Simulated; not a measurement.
# The cost of calculations on SiH4OClF

SiH4OClF has 8 atoms, and is taken here as neutral and with spin multiplicity 1. A run at the CCSD(T)/def2-TZVPP level (202 basis functions) needed 62 s, on 4 threads of an Arm Neoverse V1. Every run below took under five minutes.

Neighbour distances include: Si–Cl 2.43 Å, Si–F 1.96 Å, Si–O 1.63 Å, Si–H 1.47 to 1.48 Å. The geometry comes from a search for a transition state. Single points, computed with an electronic-structure code. Hardware for each run: 4 threads of an Arm Neoverse V1.

| Method | Basis | Energy (hartree) | Correlation energy (hartree) | HOMO–LUMO gap (eV) | Wall time | Notes |
| --- | --- | --- | --- | --- | --- | --- |
| BLYP-D4 | def2-TZVPP (202 functions) | −927.31429 | – | – | 1.5 s |  |
| PBE-D4 | def2-TZVPP (202 functions) | −926.82378 | – | – | 1.5 s |  |
| B97M-V | def2-TZVPP (202 functions) | −927.07438 | – | – | 7.0 s |  |
| r²SCAN-D4 | def2-TZVPP (202 functions) | −927.20120 | – | – | 3.3 s |  |
| HF | STO-3G (32 functions) | −914.36630 | – | – | 0.10 s |  |
| B3LYP-D4 | def2-TZVPP (202 functions) | −927.38034 | – | – | 1.9 s |  |
| PBE0-D4 | def2-TZVPP (202 functions) | −926.88536 | – | 8.39 | 2.1 s |  |
| ωB97M-V | def2-TZVPP (202 functions) | −927.23543 | – | – | 6.5 s |  |
| B2PLYP | def2-TZVPP (202 functions) | −926.97923 | – | – | 3.5 s | 12 frozen orbitals |
| MP2 | def2-QZVPP (374 functions) | −926.16683 | −0.92485 | – | 17 s | 12 frozen orbitals |
| RPA@PBE | def2-TZVPP (202 functions) | −926.50095 | −1.34891 | – | 3.3 s | 12 frozen orbitals |
| CCSD(T) | def2-TZVPP (202 functions) | −926.12080 | −0.90952 | – | 62 s | 12 frozen orbitals |

With matching settings and hardware, B2PLYP/def2-TZVPP took about 2.3 times as long as PBE-D4/def2-TZVPP, RPA@PBE/def2-TZVPP about 2.2 times and CCSD(T)/def2-TZVPP about 41 times. No ratio to PBE-D4/def2-TZVPP is drawn for MP2/def2-QZVPP, since the runs differ in settings.

The CCSD(T)/def2-TZVPP run was launched with `dft run in.yaml --threads 4 --pin off --events-out ev --progress --plain --max-ram 9574MiB`.

Each time is the wall time of a single run on a shared host, where other jobs can slow it. The program was a development build of December 2026, and later builds may differ in speed. Unless noted, its times include a search for a lower state from other starts. Results belong to these settings; their convergence is not shown here.
